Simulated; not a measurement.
Timings for ZnSiH3O2: HF and r²SCAN

ZnSiH3O2 (SMILES [O][SiH]=[O+][ZnH2-]) has 7 atoms, and is taken here as neutral and with spin multiplicity 2. A run at the r²SCAN-D4/def2-SVP level (92 basis functions) needed 2.0 s, on 2 threads of an Intel Xeon 6975P-C (Granite Rapids). Every run below took under ten seconds.

Neighbour distances: Zn–O 1.87 Å, Si–O 1.51 to 1.57 Å, Zn–H 1.51 to 1.52 Å, Si–H 1.46 Å. Single points, computed with an electronic-structure code. Settings: unrestricted. Each run used 2 threads of an Intel Xeon 6975P-C (Granite Rapids).

Method     Basis                    Energy (hartree)  Wall time  Notes
r²SCAN-D4  def2-SVP (92 functions)  −2220.51126       2.0 s      no search from other starts
HF         STO-3G (40 functions)    −2192.40858       6.3 s

No ratio is drawn from the two times, since the runs differ in settings. ⟨S²⟩ of the unrestricted determinant reaches 2.06, against 0.75 for a pure spin state.

The r²SCAN-D4/def2-SVP run was launched with:
    dft run input.yaml --threads 2 --pin off --max-ram 4350MiB --events-out events.jsonl --progress --plain --runs-dir runs

Each time is the wall time of a single run on a host shared with other jobs, which makes it rough. The times of the program are those of a development build of December 2026. Unless noted, its times include a search for a lower state from other starts. Results belong to these settings; their convergence is not shown here.
